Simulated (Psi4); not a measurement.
How long does CCSD take for CH4Sb?

CH4Sb has 6 atoms, and is taken here with a charge of −1 and with spin multiplicity 1. A run at the CCSD/def2-SVPD level (84 basis functions) needed 16 s in Psi4, on 1 thread of an Intel Xeon 6975P-C (Granite Rapids). Every run below took under five minutes.

Neighbour distances: C–Sb 2.16 Å, Sb–H 1.72 Å, C–H 1.09 Å. Single points, computed with Psi4 1.11. Settings: def2-SVPD (84 functions); core potential.

Method  Energy (hartree)  Correlation energy (hartree)  HOMO–LUMO gap (eV)  Wall time  Hardware                                             Notes
BLYP    −280.63803        –                             1.59                24 s       1 thread, Intel Xeon Platinum 8259CL (Cascade Lake)  also forces
SVWN5   −279.96599        –                             1.77                17 s       1 thread, Intel Xeon Platinum 8259CL (Cascade Lake)  also forces
TPSS    −280.64251        –                             2.01                65 s       1 thread, Intel Xeon Platinum 8259CL (Cascade Lake)  also forces
r²SCAN  −280.78883        –                             2.45                61 s       1 thread, Intel Xeon Platinum 8259CL (Cascade Lake)  also forces
MP2     −279.69166        −0.29568                      –                   2.9 s      1 thread, Intel Xeon Platinum 8375C (Ice Lake)       5 frozen orbitals; unrestricted; density fitting; density fitting for correlation
CCSD    −279.72457        −0.32857                      –                   16 s       1 thread, Intel Xeon 6975P-C (Granite Rapids)        5 frozen orbitals

At the same numerical settings on the same kind of machine, TPSS took about 2.7 times as long as BLYP. No ratio to BLYP is drawn for r²SCAN, MP2 or CCSD, since the runs differ in hardware or settings. The highest filled level lies above zero in at least one run, where the extra charge is then held only by the finite basis.

The CCSD run was launched with:
    psi4 -n 1 calc.inp calc.out

Times are wall-clock times, each measured once on a shared host, where other jobs can slow it. The results hold for the settings shown, and need not be converged.
